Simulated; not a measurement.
How long does PBE0 take for CH4MgO2?

CH4MgO2 has 8 atoms, and is taken here with a charge of −1 and with spin multiplicity 2. A run at the PBE0/def2-TZVPD level (188 basis functions) needed 16 s, on 1 thread of an AMD EPYC (Zen 3). Every run below took under a minute.

Neighbour distances: Mg–O 1.76 to 1.77 Å, C–O 1.37 Å, O–H 0.95 Å, C–H 1.11 Å. Single point, run with an electronic-structure code. Settings: def2-TZVPD (188 functions); unrestricted; no search from other starts. PBE0 took 16 s on 1 thread of an AMD EPYC (Zen 3). Result: energy −390.86969 hartree.

Another geometry was used too. Neighbour distances: Mg–O 1.74 to 1.81 Å, C–O 1.34 Å, O–H 0.88 Å, C–H 1.09 to 1.10 Å. The geometry need not be a minimum. Single point with forces, computed with an electronic-structure code. Settings: 6-31G* (68 functions); unrestricted. B2GP-PLYP (4 frozen orbitals) took 5.5 s on 2 threads of an AMD EPYC 7R13 (Zen 3). Result: energy −390.64990 hartree.

The PBE0/def2-TZVPD run was launched with:
    dft run input.yaml --threads 1 --pin off --max-ram 2610MiB --events-out events.jsonl --progress --plain --runs-dir runs

Each time is the wall time of a single run on a shared host, where other jobs can slow it. The program was a development build of December 2026, and later builds may differ in speed. Unless noted, its times include a search for a lower state from other starts. The results hold for the settings shown, and need not be converged.
